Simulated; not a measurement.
# What PBEsol and r²SCAN cost for BiPO4

The system is a periodic cell of composition BiPO4. A relaxation of cell and atoms at the r²SCAN+rVV10 level (6 atoms, 6×8×6 k mesh) took 53 s, on 2 threads of an Intel Xeon 6975P-C (Granite Rapids). Every run below took under five minutes.

Starting cell: 6 atoms, edges of 4.900, 2.879 and 6.879 Å, angles of 90°, 134.4° and 90°, 11.55 Å³ per atom. Relaxation of cell and atoms, computed with an electronic-structure code. Further output: fields on a grid. Settings: plane waves to 500 eV with PAW; a 6×8×6 k mesh; no spin polarisation. r²SCAN+rVV10 took 53 s on 2 threads of an Intel Xeon 6975P-C (Granite Rapids). Result: relaxed volume 11.45 Å³/atom, no gap.

Starting cell: 6 atoms, space group P2/m, edges of 4.884, 3.052 and 5.331 Å, angles of 90°, 90.2° and 90°, 13.24 Å³ per atom. Relaxation of cell and atoms, run with an electronic-structure code. Settings: plane waves to 420 eV with PAW; a 4×8×4 k mesh; no spin polarisation. PBEsol took 96 s on 2 threads of an Intel Xeon 6975P-C (Granite Rapids). Result: relaxed volume 11.55 Å³/atom, no gap.

The r²SCAN+rVV10 run was launched with `dft run input.yaml --threads 2 --pin off --max-ram 2211MiB --backend cpu --events-out ev --progress --plain --runs-dir out`.

Each time is the wall time of a single run on a shared host, where other jobs can slow it. The times of the program are those of a development build of December 2026. The results hold for the settings shown, and need not be converged.
